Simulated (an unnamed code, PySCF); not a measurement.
# What BLYP and CCSD(T) cost for C2Cl4F2

C2Cl4F2 (SMILES FC(F)(Cl)C(Cl)(Cl)Cl) has 8 atoms, and is taken here as neutral and with spin multiplicity 1. A run at the CCSD(T)/def2-TZVPP level (292 basis functions) took 12 s in the unnamed code, on one NVIDIA H100 GPU and 2 threads of an AMD EPYC 7R13 (Zen 3). Every run below took under five minutes.

Neighbour distances: C–Cl 1.76 Å, C–F 1.33 Å, C–C 1.56 Å. Single points, computed with the unnamed code. Hardware for each run: one NVIDIA H100 GPU and 2 threads of an AMD EPYC 7R13 (Zen 3).

| Method | Basis | Energy (hartree) | Correlation energy (hartree) | HOMO–LUMO gap (eV) | Dipole (D) | Wall time | Notes |
| --- | --- | --- | --- | --- | --- | --- | --- |
| BLYP-D4 | def2-TZVPP (292 functions) | −2116.82420 | – | 5.50 | – | 5.5 s |  |
| revPBE-D4 | def2-TZVPP (292 functions) | −2116.46221 | – | 5.57 | – | 7.0 s |  |
| B97M-V | def2-TZVPP (292 functions) | −2116.30777 | – | 6.27 | – | 6.0 s |  |
| r²SCAN-D4 | def2-TZVPP (292 functions) | −2116.61776 | – | 6.03 | 0.47 | 5.5 s | also forces |
| HF | aug-pcseg-2 (384 functions) | −2112.73132 | – | – | – | 7.5 s | unrestricted |
| HSE06-D4 | def2-TZVPP (292 functions) | −2115.94325 | – | 7.31 | – | 4.0 s |  |
| LC-ωPBE | def2-TZVPP (292 functions) | −2116.18904 | – | 13.51 | – | 6.5 s |  |
| PBE0-D4 | def2-TZVPP (292 functions) | −2115.98602 | – | 8.11 | – | 5.5 s |  |
| B2PLYP | def2-TZVPP (292 functions) | −2116.16286 | – | – | – | 6.0 s | 24 frozen orbitals |
| MP2 | def2-QZVPP (508 functions) | −2114.52887 | −1.73025 | – | – | 6.5 s | 24 frozen orbitals |
| RPA@PBE | def2-TZVPP (292 functions) | −2115.08926 | −2.45637 | – | – | 4.6 s | 24 frozen orbitals |
| CCSD(T) | def2-TZVPP (292 functions) | −2114.44028 | −1.70378 | – | – | 12 s | 24 frozen orbitals |

No ratio to BLYP-D4/def2-TZVPP is drawn for the higher levels, because of different settings or a GPU on a shared host.

Neighbour distances: C–Cl 1.76 Å, C–F 1.33 Å, C–C 1.56 Å. NMR calculations, computed with PySCF 2.14.0 (with in-house routines). Settings: pcSseg-2 (316 functions); density fitting. Hardware for each run: 1 thread of an Arm Neoverse V1.

| Method | Mean C shielding (ppm) | HOMO–LUMO gap (eV) |
| --- | --- | --- |
| KT3 | 50.1 | 5.56 |
| B97-2 | 53.3 | 7.77 |

The CCSD(T)/def2-TZVPP run was launched with `dft run in.yaml --threads 2 --pin off --events-out ev --progress --plain --max-ram 32768MiB --backend cuda --devices 0, --max-vram 18GiB`.

Times are wall-clock times, each measured once on a host shared with other jobs, which makes it rough. Other jobs may have used the GPU too. The times of the unnamed code are those of a development build of December 2026. Unless noted, its times include a search for a lower state from other starts. The results hold for the settings shown, and need not be converged.
